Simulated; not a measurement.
# The cost of calculations on SiPNH2

SiPNH2 (SMILES N1=[SiH]P1) has 5 atoms, and is taken here as neutral and with spin multiplicity 1. A run at the r²SCAN-D4/def2-SVP level (60 basis functions) finished in 3.3 s, on 1 thread of an Intel Xeon at 2.5 GHz (Skylake/Cascade Lake).

Neighbour distances include: Si–P 2.18 Å, P–N 1.89 Å, Si–N 1.64 Å, P–H 1.42 Å. Single points, computed with an electronic-structure code. Each one ran with 1 thread of an Intel Xeon at 2.5 GHz (Skylake/Cascade Lake).

| Method | Basis | Energy (hartree) | Wall time | Notes |
| --- | --- | --- | --- | --- |
| r²SCAN-D4 | def2-SVP (60 functions) | −686.36280 | 3.3 s | no search from other starts |
| HF | STO-3G (25 functions) | −677.24360 | 0.79 s |  |

No ratio is drawn from the two times, since the runs differ in settings. A busy host probably lengthened the run of r²SCAN-D4/def2-SVP.

The r²SCAN-D4/def2-SVP run was launched with `dft run input.yaml --threads 1 --pin off --max-ram 2610MiB --events-out events.jsonl --progress --plain --runs-dir runs`.

Times are wall-clock times, each measured once on a shared host, where other jobs can slow it. The times of the program are those of a development build of December 2026. Unless noted, its times include a search for a lower state from other starts. Results belong to these settings; their convergence is not shown here.
